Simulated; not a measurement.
# The cost of calculations on V2O6

V2O6 has 8 atoms, and is taken here with a charge of −1 and with spin multiplicity 2. A run at the RPA@PBE/def2-SVPD level (206 basis functions) needed 20 s, on 4 threads of an Arm Neoverse V2, building on an earlier run. Every run below took under a minute.

Neighbour distances: V–V 3.59 Å, V–O 1.61 to 1.83 Å, O–O 1.46 Å. Single points, computed with an electronic-structure code. Settings: unrestricted; started from an earlier run. Each one ran with 4 threads of an Arm Neoverse V2.

| Method | Basis | Energy (hartree) | Correlation energy (hartree) | Wall time | Notes |
| --- | --- | --- | --- | --- | --- |
| PBE-D4 | def2-TZVPD (336 functions) | −2339.01113 | – | 17 s | no search from other starts; also forces |
| r²SCAN-D4 | def2-TZVPD (336 functions) | −2339.59447 | – | 33 s | no search from other starts |
| B3LYP-D4 | def2-TZVPD (336 functions) | −2339.84419 | – | 33 s | no search from other starts |
| PBE0-D4 | def2-SVP (146 functions) | −2338.05810 | – | 18 s |  |
| MP2 | def2-SVPD (206 functions) | −2336.18570 | −1.82044 | 21 s | 16 frozen orbitals; no search from other starts |
| RPA@PBE | def2-SVPD (206 functions) | −2337.07741 | −3.05450 | 20 s | 16 frozen orbitals; no search from other starts |

No ratio to PBE-D4/def2-TZVPD is drawn for the higher levels, since the runs differ in settings. ⟨S²⟩ of the unrestricted determinant reaches 2.38, against 0.75 for a pure spin state.

The RPA@PBE/def2-SVPD run was launched with `dft run in.yaml --threads 4 --pin off --events-out ev --progress --plain --max-ram 4787MiB`.

Times are wall-clock times, each measured once on a host shared with other jobs, which makes it rough. The times of the program are those of a development build of December 2026. Unless noted, its times include a search for a lower state from other starts. Results belong to these settings; their convergence is not shown here.
